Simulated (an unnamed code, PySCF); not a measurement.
# C4H8N2: results and run times by method

C4H8N2 (SMILES C=NCC(C)=N) has 14 atoms, and is taken here as neutral and with spin multiplicity 1.

Neighbour distances: C–N 1.25 to 1.43 Å, C–C 1.49 to 1.52 Å, N–H 1.02 Å, C–H 1.08 to 1.10 Å. Single points, run with the unnamed code. Each run used 2 threads of an Intel Xeon at 2.7 GHz.

| Method | Basis | Energy (hartree) | Wall time | Notes |
| --- | --- | --- | --- | --- |
| r²SCAN-D4 | def2-SVP (124 functions) | −266.33716 | 2.6 s | no search from other starts |
| HF | STO-3G (38 functions) | −261.67292 | 0.33 s |  |

No ratio is drawn from the two times, since the runs differ in settings.

Another geometry was used too. Neighbour distances: C–N 1.25 to 1.44 Å, C–C 1.50 to 1.51 Å, N–H 1.02 Å, C–H 1.08 to 1.10 Å. NMR calculation, run with PySCF 2.14.0 (with in-house routines). Settings: 6-31G-J (104 functions); density fitting; continuum solvent, chloroform; mPW1PW91. Result: mean C shielding 80.4 ppm, mean H shielding 27.51 ppm, HOMO–LUMO gap 6.93 eV.

The r²SCAN-D4/def2-SVP run was launched with `dft run input.yaml --threads 2 --pin off --max-ram 4350MiB --events-out events.jsonl --progress --plain --runs-dir runs`.

Each time is the wall time of a single run on a host shared with other jobs, which makes it rough. The unnamed code was a development build of December 2026, and later builds may differ in speed. Unless noted, its times include a search for a lower state from other starts. The results hold for the settings shown, and need not be converged.
